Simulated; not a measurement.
# Timings for Al2N2H4: r²SCAN and PBE0

Al2N2H4 has 8 atoms, and is taken here as neutral and with spin multiplicity 3, which need not be its ground state. A run at the PBE0/def2-TZVPD level (196 basis functions) finished in 2.0 min, on 2 threads of an AMD EPYC (Zen 3).

Neighbour distances: Al–Al 2.54 Å, Al–N 1.81 Å, Al–H 1.58 Å, N–H 1.01 Å. Single point, computed with an electronic-structure code. Settings: def2-TZVPD (196 functions); unrestricted. PBE0 took 2.0 min on 2 threads of an AMD EPYC (Zen 3). Result: energy −596.41553 hartree.

Another geometry was used too. Neighbour distances: Al–Al 2.54 Å, Al–N 1.83 Å, Al–H 1.52 Å, N–H 1.01 Å. Single point, run with an electronic-structure code. Settings: def2-SVP (84 functions); unrestricted; no search from other starts. r²SCAN-D4 took 12 s on 2 threads of an AMD EPYC (Zen 3). Result: energy −596.36552 hartree.

The PBE0/def2-TZVPD run was launched with `dft run input.yaml --threads 2 --pin off --max-ram 4350MiB --events-out events.jsonl --progress --plain --runs-dir runs`.

Each time is the wall time of a single run on a host shared with other jobs, which makes it rough. The times of the program are those of a development build of December 2026. Unless noted, its times include a search for a lower state from other starts. Results belong to these settings; their convergence is not shown here.
